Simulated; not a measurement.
# The cost of calculations on MnCu2

MnCu2 has 3 atoms, and is taken here as neutral and with spin multiplicity 2. A run at the RPA@PBE/def2-TZVP level (135 basis functions) finished in 30 s, on 4 threads of an Arm Neoverse V2, building on an earlier run.

Neighbour distances: Mn–Cu 2.33 Å. Single points, run with an electronic-structure code. Settings: def2-TZVP (135 functions); unrestricted; no search from other starts; started from an earlier run. Each one ran with 4 threads of an Arm Neoverse V2.

| Method | Energy (hartree) | Correlation energy (hartree) | Dipole (D) | Wall time | Notes |
| --- | --- | --- | --- | --- | --- |
| PBE-D4 | −4431.26876 | – | – | 21 s |  |
| B97M-V | −4431.01900 | – | – | 53 s |  |
| r²SCAN-D4 | −4431.92313 | – | 0.42 | 28 s | also forces |
| HF | −4427.53890 | – | – | 57 s |  |
| BHLYP-D4 | −4431.79856 | – | – | 24 s |  |
| HSE06-D4 | −4431.23659 | – | – | 14 s |  |
| PBE0-D4 | −4431.24880 | – | – | 15 s |  |
| RPA@PBE | −4429.07827 | −1.77183 | – | 30 s | 23 frozen orbitals |

No ratio to PBE-D4 is drawn for the higher levels, because of different settings or a start from an earlier run. ⟨S²⟩ of the unrestricted determinant reaches 2.79, against 0.75 for a pure spin state.

The RPA@PBE run was launched with `dft run in.yaml --threads 4 --pin off --events-out ev --progress --plain --max-ram 3916MiB`.

Times are wall-clock times, each measured once on a shared host, where other jobs can slow it. The program was a development build of December 2026, and later builds may differ in speed. The results hold for the settings shown, and need not be converged.
